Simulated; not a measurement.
# C2H8BNNa: results and run times by method

C2H8BNNa has 13 atoms, and is taken here with a charge of +1 and with spin multiplicity 1. A run at the r²SCAN-D4/def2-SVP level (111 basis functions) finished in 2.4 s, on 2 threads of an Arm Neoverse V1.

Neighbour distances include: C–N 1.48 Å, B–N 1.56 Å, B–C 1.55 to 1.61 Å, N–H 1.01 Å. No bond of normal length joins C2H8BN and Na, which come within 2.53 Å. Single points, run with an electronic-structure code. Each run used 2 threads of an Arm Neoverse V1.

| Method | Basis | Energy (hartree) | Wall time | Notes |
| --- | --- | --- | --- | --- |
| r²SCAN-D4 | def2-SVP (111 functions) | −322.43871 | 2.4 s | no search from other starts |
| HF | STO-3G (37 functions) | −317.40301 | 0.16 s |  |

No ratio is drawn from the two times, since the runs differ in settings.

The r²SCAN-D4/def2-SVP run was launched with `dft run input.yaml --threads 2 --pin off --max-ram 4350MiB --events-out events.jsonl --progress --plain --runs-dir runs`.

Each time is the wall time of a single run on a host shared with other jobs, which makes it rough. The times of the program are those of a development build of December 2026. Unless noted, its times include a search for a lower state from other starts. Results belong to these settings; their convergence is not shown here.
